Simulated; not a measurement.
# Timings for AlAsH3SBr: r²SCAN and PBE0

AlAsH3SBr (SMILES [SH][Al]([AsH2])[Br]) has 7 atoms, and is taken here as neutral and with spin multiplicity 1. A geometry optimisation at the PBE0-D4/def2-SVP level (115 basis functions) finished in 59 s, on 2 threads of an AMD EPYC 9R14 (Zen 4). Every run below took under five minutes.

Neighbour distances at the start include: Al–Br 2.33 Å, Al–As 2.41 Å, Al–S 2.20 Å, As–H 1.57 Å. Geometry optimisations, computed with an electronic-structure code. Settings: def2-SVP (115 functions).
- r²SCAN: 2.0 min on 2 threads of an Arm Neoverse V1; energy −5451.73863 hartree, dipole 0.49 D
- PBE0-D4: 59 s on 2 threads of an AMD EPYC 9R14 (Zen 4); energy −5450.98397 hartree, dipole 0.48 D

No ratio is drawn from the two times, since the runs differ in hardware and settings.

The PBE0-D4 run was launched with `dft run input.yaml --threads 2 --pin off --max-ram 3072MiB --backend cpu --events-out ev --progress --plain --runs-dir out`.

Each time is the wall time of a single run on a shared host, where other jobs can slow it. The times of the program are those of a development build of December 2026. Unless noted, its times include a search for a lower state from other starts. The results hold for the settings shown, and need not be converged.
